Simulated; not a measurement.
# What PBE and CCSD(T) cost for WNHCl4

WNHCl4 has 7 atoms, and is taken here with a charge of +1 and with spin multiplicity 2. A run at the CCSD(T)/def2-SVP level (123 basis functions) took 80 s, on 4 threads of an Intel Xeon Platinum 8259CL (Cascade Lake), building on an earlier run.

Neighbour distances: W–Cl 2.33 Å, W–N 1.72 Å, N–H 1.02 Å. Single points, computed with an electronic-structure code. Settings: unrestricted; no search from other starts; core potential. Hardware for each run: 4 threads of an Intel Xeon Platinum 8259CL (Cascade Lake).

| Method | Basis | Energy (hartree) | Correlation energy (hartree) | Wall time | Notes |
| --- | --- | --- | --- | --- | --- |
| PBE-D4 | def2-TZVP (225 functions) | −1962.45141 | – | 5.0 s | started from an earlier run |
| BHLYP-D4 | def2-TZVP (225 functions) | −1962.98011 | – | 52 s | started from an earlier run |
| PBE0-D4 | def2-TZVP (225 functions) | −1962.50046 | – | 13 s |  |
| CCSD(T) | def2-SVP (123 functions) | −1959.69236 | −1.13513 | 80 s | 21 frozen orbitals; started from an earlier run |

No ratio to PBE-D4/def2-TZVP is drawn for BHLYP-D4/def2-TZVP, PBE0-D4/def2-TZVP or CCSD(T)/def2-SVP, because of different settings or a start from an earlier run. ⟨S²⟩ of the unrestricted determinant reaches 1.31, against 0.75 for a pure spin state. The T1 diagnostic reaches 0.062, so coupled cluster is less dependable here than usual.

The CCSD(T)/def2-SVP run was launched with `dft run in.yaml --threads 4 --pin off --events-out ev --progress --plain --max-ram 4787MiB`.

Each time is the wall time of a single run on a host shared with other jobs, which makes it rough. The times of the program are those of a development build of December 2026. Results belong to these settings; their convergence is not shown here.
